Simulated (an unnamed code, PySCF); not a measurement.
# C5H4N2S: results and run times by method

C5H4N2S (SMILES CC#Cc1ncsn1) has 12 atoms, and is taken here as neutral and with spin multiplicity 1. An NMR calculation at the PBE0/pcSseg-1 level (163 basis functions) needed 19 s in PySCF, on 1 thread of an Arm Neoverse V2.

Neighbour distances include: N–S 1.62 Å, C–S 1.74 Å, C–N 1.28 to 1.36 Å, C–C 1.20 to 1.44 Å. NMR calculations, run with PySCF 2.14.0 (with in-house routines). Settings: density fitting. Each one ran with 1 thread of an Arm Neoverse V2.

| Method | Basis | Mean C shielding (ppm) | Mean H shielding (ppm) | HOMO–LUMO gap (eV) | Wall time | Notes |
| --- | --- | --- | --- | --- | --- | --- |
| LDA | STO-3G (48 functions) | 152.0 | 29.24 | 4.04 | 5.0 s |  |
| PBE0 | pcSseg-1 (163 functions) | 82.7 | 27.60 | 5.64 | 19 s | also field gradients |
| ωB97X-D | pcSseg-1 (163 functions) | 81.9 | 27.76 | 9.10 | 23 s | also field gradients |

No ratio to LDA/STO-3G is drawn for PBE0/pcSseg-1 or ωB97X-D/pcSseg-1, since the runs differ in settings.

Neighbour distances include: N–S 1.62 Å, C–S 1.74 Å, C–N 1.28 to 1.36 Å, C–C 1.20 to 1.44 Å. Single point, computed with the unnamed code. Settings: def2-SVP (136 functions); no search from other starts. r²SCAN-D4 result: energy −700.01160 hartree.

The r²SCAN-D4/def2-SVP run was launched with `dft run input.yaml --threads 4 --pin off --max-ram 7830MiB --events-out events.jsonl --progress --plain --runs-dir runs`.

Times are wall-clock times, each measured once on a shared host, where other jobs can slow it. The unnamed code was a development build of December 2026. Results belong to these settings; their convergence is not shown here.
